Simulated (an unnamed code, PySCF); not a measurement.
# How long does PBE0 take for C2H9BrSi2?

C2H9BrSi2 (SMILES C[SiH2]C([SiH3])Br) has 14 atoms, and is taken here as neutral and with spin multiplicity 1. An NMR calculation at the PBE0/pcSseg-1 level (168 basis functions) took 42 s in PySCF, on 1 thread of an Arm Neoverse N1.

Neighbour distances: C–Br 1.98 Å, Si–C 1.89 to 1.91 Å, Si–H 1.46 to 1.47 Å, C–H 1.09 Å. Single points, run with the unnamed code. Each run used 2 threads of an Intel Xeon Platinum 8259CL (Cascade Lake).

| Method | Basis | Energy (hartree) | HOMO–LUMO gap (eV) | Notes |
| --- | --- | --- | --- | --- |
| r²SCAN-D4 | def2-SVP (141 functions) | −3234.10867 | 5.36 | no search from other starts |
| HF | STO-3G (55 functions) | −3195.96438 | – |  |

Neighbour distances: C–Br 1.98 Å, Si–C 1.89 to 1.91 Å, Si–H 1.46 to 1.47 Å, C–H 1.09 Å. NMR calculation with field gradients, run with PySCF 2.14.0 (with in-house routines). Settings: pcSseg-1 (168 functions); density fitting. PBE0 took 42 s on 1 thread of an Arm Neoverse N1. Result: mean C shielding 180.8 ppm, mean H shielding 28.93 ppm, HOMO–LUMO gap 7.04 eV.

The r²SCAN-D4/def2-SVP run was launched with `dft run input.yaml --threads 2 --pin off --max-ram 5220MiB --events-out events.jsonl --progress --plain --runs-dir runs`.

Each time is the wall time of a single run on a host shared with other jobs, which makes it rough. The unnamed code was a development build of December 2026. The results hold for the settings shown, and need not be converged.
